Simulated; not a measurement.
# What PBE and HSE06 cost for MgSi15C15

The system is a supercell of composition MgSi15C15 with a charge of −1 per cell. A run at the HSE06 level (31 atoms, 1×1×1 shifted k mesh) needed 32 s, on 8 threads of an Arm Neoverse V1, building on an earlier run. Every run below took under a minute.

Cell: 31 atoms, edges of 7.586 Å, angles of 109.5°, 10.84 Å³ per atom. Single points with forces, run with an electronic-structure code. Settings: a 1×1×1 shifted k mesh; spin-polarised; total moment held. Each one ran with 8 threads of an Arm Neoverse V1.

| Method | Basis | Gap (eV) | Largest force (eV/Å) | Net moment (μB) | Wall time | Notes |
| --- | --- | --- | --- | --- | --- | --- |
| LDA | PAW (an earlier set), 420 eV | 0.35 | 0.220 | 1.00 | 3.6 s |  |
| PBE | PAW (an earlier set), 550 eV | 0.46 | 0.009 | 1.00 | 7.2 s |  |
| r²SCAN | PAW (an earlier set), 500 eV | 0.71 | 0.127 | 1.00 | 11 s |  |
| HSE06 | PAW (an earlier set), 420 eV | – | 0.220 | – | 32 s | started from an earlier run; also populations, field gradients and analysis of states |

No ratio to PBE is drawn for r²SCAN or HSE06, since the runs differ in settings. At one k point in this cell, the results of HSE06 may be off.

The HSE06 run was launched with `dft run input.yaml --threads 8 --pin off --max-ram 19783MiB --backend cpu --events-out ev --progress --plain --runs-dir out`.

Times are wall-clock times, each measured once on a shared host, where other jobs can slow it. The program was a development build of December 2026, and later builds may differ in speed. With spin, its times can include a search for a lower state. Gaps lie between the cell's highest filled and lowest empty level on the k mesh. The 1×1×1 mesh is coarse, and a denser one would cost more. Results belong to these settings; their convergence is not shown here.
